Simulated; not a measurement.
# C2H7BClN: results and run times by method

C2H7BClN has 12 atoms, and is taken here as neutral and with spin multiplicity 1. A run at the CCSD(T)/def2-TZVPP level (264 basis functions) needed 44 s, on 8 threads of an Intel Xeon Platinum 8488C (Sapphire Rapids).

Neighbour distances: B–Cl 1.70 Å, C–N 1.40 Å, B–N 1.23 Å, C–H 1.09 Å. No bond of normal length joins CH3BClN and CH4, which come within 3.00 Å. The geometry need not be a minimum. Single points, computed with an electronic-structure code. Each run used 8 threads of an Intel Xeon Platinum 8488C (Sapphire Rapids).

| Method | Basis | Energy (hartree) | Correlation energy (hartree) | HOMO–LUMO gap (eV) | Wall time | Notes |
| --- | --- | --- | --- | --- | --- | --- |
| BLYP-D4 | def2-TZVPP (264 functions) | −620.28280 | – | – | 0.80 s |  |
| PBE-D4 | def2-TZVPP (264 functions) | −619.93741 | – | – | 0.75 s |  |
| B97M-V | def2-TZVPP (264 functions) | −620.22827 | – | – | 2.2 s |  |
| r²SCAN-D4 | def2-TZVPP (264 functions) | −620.21255 | – | – | 1.2 s |  |
| HF | STO-3G (36 functions) | −611.61172 | – | – | 0.10 s |  |
| B3LYP-D4 | def2-TZVPP (264 functions) | −620.38590 | – | – | 1.0 s |  |
| PBE0-D4 | def2-TZVPP (264 functions) | −619.99447 | – | 8.21 | 1.1 s |  |
| ωB97M-V | def2-TZVPP (264 functions) | −620.23421 | – | – | 2.4 s |  |
| PBE-QIDH | def2-TZVPP (264 functions) | −619.88213 | – | – | 2.0 s | 9 frozen orbitals |
| MP2 | def2-QZVPP (508 functions) | −619.49663 | −0.91702 | – | 8.0 s | 9 frozen orbitals |
| RPA@PBE | def2-TZVPP (264 functions) | −619.93071 | −1.41999 | – | 2.4 s | 9 frozen orbitals |
| CCSD(T) | def2-TZVPP (264 functions) | −619.50120 | −0.94185 | – | 44 s | 9 frozen orbitals |

At the same numerical settings on the same kind of machine, PBE-QIDH/def2-TZVPP took about 0.90 times as long as B97M-V/def2-TZVPP, RPA@PBE/def2-TZVPP about 1.1 times and CCSD(T)/def2-TZVPP about 20 times. A ratio under one can come from fewer iterations or a quieter host. No ratio to B97M-V/def2-TZVPP is drawn for MP2/def2-QZVPP, since the runs differ in settings.

The CCSD(T)/def2-TZVPP run was launched with `dft run in.yaml --threads 8 --pin off --events-out ev --progress --plain --max-ram 19148MiB`.

Each time is the wall time of a single run on a shared host, where other jobs can slow it. The times of the program are those of a development build of December 2026. Unless noted, its times include a search for a lower state from other starts. The results hold for the settings shown, and need not be converged.
